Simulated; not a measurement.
Timings for CH5AlFGa: LDA, CCSD(T) and more

CH5AlFGa (SMILES F[CH2][AlH][GaH2]) has 9 atoms, and is taken here as neutral and with spin multiplicity 1. A run at the CCSD(T)/def2-TZVPP level (222 basis functions) took 1.7 min, on 4 threads of an Arm Neoverse V1. Every run below took under five minutes.

Neighbour distances include: Ga–Al 2.51 Å, Al–C 1.99 Å, C–F 1.41 Å, Ga–H 1.58 Å. Single points, run with an electronic-structure code. Each run used 4 threads of an Arm Neoverse V1.

Method     Basis                       Energy (hartree)  Correlation energy (hartree)  HOMO–LUMO gap (eV)  Dipole (D)  Wall time  Notes
LDA        def2-TZVPP (222 functions)  −2303.14289       –                             2.92                –           1.1 s
revPBE-D4  def2-TZVPP (222 functions)  −2308.03927       –                             3.14                –           1.6 s
B97M-V     def2-TZVPP (222 functions)  −2307.80419       –                             3.40                –           9.0 s
r²SCAN-D4  def2-TZVPP (222 functions)  −2308.15540       –                             3.52                1.69        4.0 s      also forces
BHLYP-D4   def2-TZVPP (222 functions)  −2308.18316       –                             6.65                –           2.8 s
HSE06-D4   def2-TZVPP (222 functions)  −2307.73764       –                             4.16                –           2.9 s
PBE0-D4    def2-TZVPP (222 functions)  −2307.75138       –                             4.92                –           2.7 s
PBE-QIDH   def2-TZVPP (222 functions)  −2307.29951       –                             –                   –           4.8 s      16 frozen orbitals
MP2        def2-QZVPP (423 functions)  −2306.47798       −1.01472                      –                   –           19 s       16 frozen orbitals
RPA@PBE    def2-TZVPP (222 functions)  −2306.54118       −1.20032                      –                   –           3.8 s      16 frozen orbitals
CCSD(T)    def2-TZVPP (222 functions)  −2306.19479       −0.78546                      –                   –           1.7 min    16 frozen orbitals

At the same numerical settings on the same kind of machine, PBE-QIDH/def2-TZVPP took about 4.3 times as long as LDA/def2-TZVPP, RPA@PBE/def2-TZVPP about 3.4 times and CCSD(T)/def2-TZVPP about 90 times. No ratio to LDA/def2-TZVPP is drawn for r²SCAN-D4/def2-TZVPP or MP2/def2-QZVPP, since the runs differ in settings.

The CCSD(T)/def2-TZVPP run was launched with:
    dft run in.yaml --threads 4 --pin off --events-out ev --progress --plain --max-ram 10444MiB

Times are wall-clock times, each measured once on a host shared with other jobs, which makes it rough. The program was a development build of December 2026, and later builds may differ in speed. Unless noted, its times include a search for a lower state from other starts. Results belong to these settings; their convergence is not shown here.
